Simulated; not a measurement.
# The cost of calculations on CH7ClOSi

CH7ClOSi has 11 atoms, and is taken here as neutral and with spin multiplicity 1. A run at the CCSD(T)/def2-TZVPP level (244 basis functions) needed 2.0 min, on 4 threads of an Arm Neoverse V1. Every run below took under five minutes.

Neighbour distances include: Si–O 1.67 Å, Si–C 1.85 Å, Cl–H 1.30 Å, Si–H 1.49 Å. No bond of normal length joins CH6OSi and HCl, which come within 1.80 Å. The geometry need not be a minimum. Single points, computed with an electronic-structure code. Each one ran with 4 threads of an Arm Neoverse V1.

| Method | Basis | Energy (hartree) | Correlation energy (hartree) | HOMO–LUMO gap (eV) | Wall time | Notes |
| --- | --- | --- | --- | --- | --- | --- |
| LDA | def2-TZVPP (244 functions) | −863.76050 | – | – | 1.2 s |  |
| PBE-D4 | def2-TZVPP (244 functions) | −866.89104 | – | – | 1.9 s |  |
| B97M-V | def2-TZVPP (244 functions) | −867.15639 | – | – | 8.0 s |  |
| r²SCAN-D4 | def2-TZVPP (244 functions) | −867.25193 | – | – | 4.0 s |  |
| HF | STO-3G (35 functions) | −855.51676 | – | – | 0.10 s |  |
| B3LYP-D4 | def2-TZVPP (244 functions) | −867.43019 | – | – | 2.7 s |  |
| PBE0-D4 | def2-TZVPP (244 functions) | −866.96873 | – | 8.59 | 2.8 s |  |
| ωB97M-V | def2-TZVPP (244 functions) | −867.26713 | – | – | 8.5 s |  |
| B2PLYP | def2-TZVPP (244 functions) | −867.03134 | – | – | 4.7 s | 12 frozen orbitals |
| MP2 | def2-QZVPP (464 functions) | −866.22978 | −0.82247 | – | 29 s | 12 frozen orbitals |
| RPA@PBE | def2-TZVPP (244 functions) | −866.61195 | −1.28158 | – | 4.8 s | 12 frozen orbitals |
| CCSD(T) | def2-TZVPP (244 functions) | −866.22180 | −0.84249 | – | 2.0 min | 12 frozen orbitals |

On like hardware and at like settings, B2PLYP/def2-TZVPP took about 2.5 times as long as PBE-D4/def2-TZVPP, RPA@PBE/def2-TZVPP about 2.5 times and CCSD(T)/def2-TZVPP about 64 times. No ratio to PBE-D4/def2-TZVPP is drawn for MP2/def2-QZVPP, since the runs differ in settings.

The CCSD(T)/def2-TZVPP run was launched with `dft run in.yaml --threads 4 --pin off --events-out ev --progress --plain --max-ram 9574MiB`.

Times are wall-clock times, each measured once on a shared host, where other jobs can slow it. The program was a development build of December 2026, and later builds may differ in speed. Unless noted, its times include a search for a lower state from other starts. The results hold for the settings shown, and need not be converged.
